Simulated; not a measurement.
# C3H7ClSn: results and run times by method

C3H7ClSn has 12 atoms, and is taken here with a charge of +1 and with spin multiplicity 2. A run at the revPBE0/def2-mTZVP level (136 basis functions) needed 2.1 s, on 8 threads of an Arm Neoverse V1.

Neighbour distances: Sn–Cl 2.38 Å, Sn–C 2.21 Å, C–C 1.52 Å, C–H 1.09 to 1.10 Å. Single points, computed with an electronic-structure code. Settings: unrestricted; core potential. Each run used 8 threads of an Arm Neoverse V1.

| Method | Basis | Energy (hartree) | Wall time | Notes |
| --- | --- | --- | --- | --- |
| SVWN5 | def2-mTZVPP (155 functions) | −789.88958 | 1.5 s | also forces |
| revPBE0 | def2-mTZVP (136 functions) | −792.74149 | 2.1 s |  |

No cost ratio is given, since the runs differ in settings.

The revPBE0/def2-mTZVP run was launched with `dft run in.yaml --threads 8 --pin off --events-out ev --progress --plain --max-ram 18278MiB`.

Times are wall-clock times, each measured once on a host shared with other jobs, which makes it rough. The times of the program are those of a development build of December 2026. Unless noted, its times include a search for a lower state from other starts. The results hold for the settings shown, and need not be converged.
